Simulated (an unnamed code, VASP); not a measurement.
# Timings for GaSbCl6: PBEsol and r²SCAN

The system is a crystal of composition GaSbCl6. A relaxation of cell and atoms at the r²SCAN+rVV10 level (8 atoms, 6×6×2 k mesh) finished in 70 s in the unnamed code, on 4 threads of an Arm Neoverse V1.

Starting cell: 8 atoms, space group P4/mmm, edges of 4.095, 4.095 and 10.244 Å, angles of 90°, 21.48 Å³ per atom. Relaxation of cell and atoms, run with the unnamed code. Further output: fields on a grid. Settings: plane waves to 500 eV with PAW; a 6×6×2 k mesh; no spin polarisation. r²SCAN+rVV10 took 70 s on 4 threads of an Arm Neoverse V1. Result: relaxed volume 21.70 Å³/atom, no gap.

The cell is the same as at the start above. Single point with forces and stress, computed with VASP 6.6.1. Settings: plane waves to 500 eV with PAW (Cl, Ga_d, Sb); a 4×4×2 k mesh; no spin polarisation; PBEsol. Result: no gap, pressure −0.2 GPa, largest force 0.013 eV/Å.

The r²SCAN+rVV10 run was launched with `dft run input.yaml --threads 4 --pin off --max-ram 4608MiB --backend cpu --events-out ev --progress --plain --runs-dir out`.

Each time is the wall time of a single run on a shared host, where other jobs can slow it. The times of the unnamed code are those of a development build of December 2026. The results hold for the settings shown, and need not be converged.
